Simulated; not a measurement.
Timings for BeCrO4: PBE and r²SCAN

The system is a periodic cell of composition BeCrO4. A run at the r²SCAN level (24 atoms, 5×3×3 k mesh) finished in 2.2 min, on 1 thread of an Arm Neoverse V1. Every run below took under five minutes.

Cell: 24 atoms, space group P2_1/c, edges of 4.891, 8.481 and 8.788 Å, angles of 90°, 118.1° and 90°, 13.40 Å³ per atom. Single points with forces, stress, populations and field gradients, run with an electronic-structure code. Settings: a 5×3×3 k mesh; no spin polarisation. Hardware for each run: 1 thread of an Arm Neoverse V1.

Method  Basis        Gap (eV)  Pressure (GPa)  Largest force (eV/Å)  Wall time  Notes
PBE     PAW, 420 eV  2.48      2.9             0.197                 68 s       also fields on a grid
r²SCAN  PAW, 500 eV  2.72      −1.3            0.314                 2.2 min

No ratio is drawn from the two times, since the runs differ in settings.

The r²SCAN run was launched with:
    dft run input.yaml --threads 1 --pin off --max-ram 2560MiB --backend cpu --events-out ev --progress --plain --runs-dir out

Each time is the wall time of a single run on a host shared with other jobs, which makes it rough. The times of the program are those of a development build of December 2026. Gaps are read on the k mesh, which can miss the band edges. The results hold for the settings shown, and need not be converged.
